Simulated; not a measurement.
# How long does r²SCAN take for AlSiHS2?

AlSiHS2 has 5 atoms, and is taken here as neutral and with spin multiplicity 1. A run at the r²SCAN-D4/def2-SVP level (77 basis functions) took 6.9 s, on 1 thread of an AMD EPYC (Zen 3).

Neighbour distances include: S–S 2.08 Å, Si–S 2.26 Å, Al–S 2.28 to 2.80 Å, Al–Si 2.41 Å. Single points, computed with an electronic-structure code. Hardware for each run: 1 thread of an AMD EPYC (Zen 3).
- r²SCAN-D4 (def2-SVP, 77 functions; no search from other starts): 6.9 s; energy −1328.38340 hartree
- HF (STO-3G, 37 functions): 1.1 s; energy −1311.51037 hartree

No cost ratio is given, since the runs differ in settings.

The r²SCAN-D4/def2-SVP run was launched with `dft run input.yaml --threads 1 --pin off --max-ram 2610MiB --events-out events.jsonl --progress --plain --runs-dir runs`.

Times are wall-clock times, each measured once on a host shared with other jobs, which makes it rough. The program was a development build of December 2026, and later builds may differ in speed. Unless noted, its times include a search for a lower state from other starts. Results belong to these settings; their convergence is not shown here.
